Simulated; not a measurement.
# What PBE and r²SCAN cost for Mg3TiCu4

The system is a crystal of composition Mg3TiCu4. A run at the r²SCAN level (8 atoms, 8×8×8 k mesh) finished in 4.5 min, on 1 thread of an Arm Neoverse V1.

Cell: 8 atoms, space group Im-3m, edges of 5.435 Å, angles of 109.5°, 15.45 Å³ per atom. Single points with forces, stress and populations, run with an electronic-structure code. Settings: spin-polarised. Each run used 1 thread of an Arm Neoverse V1.
- PBE (plane waves to 420 eV with PAW; 6×6×6 mesh): 38 s; no gap, pressure 0.0 GPa, net moment 1.50 μB
- r²SCAN (plane waves to 500 eV with PAW; 8×8×8 mesh): 4.5 min; no gap, pressure −2.1 GPa, net moment 2.00 μB

No cost ratio is given, since the runs differ in settings.

The r²SCAN run was launched with `dft run input.yaml --threads 1 --pin off --max-ram 2560MiB --backend cpu --events-out ev --progress --plain --runs-dir out`.

Each time is the wall time of a single run on a shared host, where other jobs can slow it. The program was a development build of December 2026, and later builds may differ in speed. With spin, its times can include a search for a lower state. Some runs may not have reached the lowest state. Results belong to these settings; their convergence is not shown here.
